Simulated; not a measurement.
# Zn24HO24Cl: results and run times by method

The system is a slab of composition Zn24HO24Cl. A run at the HSE06-D3(BJ) level (50 atoms, 1×1×1 k mesh) took 55 s, on 8 threads of an Intel Xeon 6975P-C (Granite Rapids). Every run below took under five minutes.

Cell: 50 atoms, edges of 9.750, 10.414 and 19.253 Å, angles of 90°. Single points, run with an electronic-structure code. Settings: a 1×1×1 k mesh; no spin polarisation. Each one ran with 8 threads of an Intel Xeon 6975P-C (Granite Rapids).

| Method | Basis | Gap (eV) | Largest force (eV/Å) | Wall time | Notes |
| --- | --- | --- | --- | --- | --- |
| PBEsol | PAW, 420 eV | 0.88 | 1.884 | 4.3 s | also forces |
| RPBE | PAW, 420 eV | 0.95 | 1.369 | 3.8 s | also forces |
| r²SCAN+rVV10 | PAW, 500 eV | 1.21 | 1.936 | 89 s | also forces |
| HSE06-D3(BJ) | PAW, 420 eV | 2.38 | – | 55 s |  |

No ratio to PBEsol is drawn for r²SCAN+rVV10 or HSE06-D3(BJ), since the runs differ in settings. From PBEsol to HSE06-D3(BJ) the gap goes from 0.88 to 2.38 eV. The forces show that the atoms are well away from equilibrium.

The HSE06-D3(BJ) run was launched with `dft run input.yaml --threads 8 --pin off --max-ram 15360MiB --backend cpu --events-out ev --progress --plain --runs-dir out`.

Each time is the wall time of a single run on a shared host, where other jobs can slow it. The times of the program are those of a development build of December 2026. Gaps lie between the cell's highest filled and lowest empty level on the k mesh. Results belong to these settings; their convergence is not shown here.
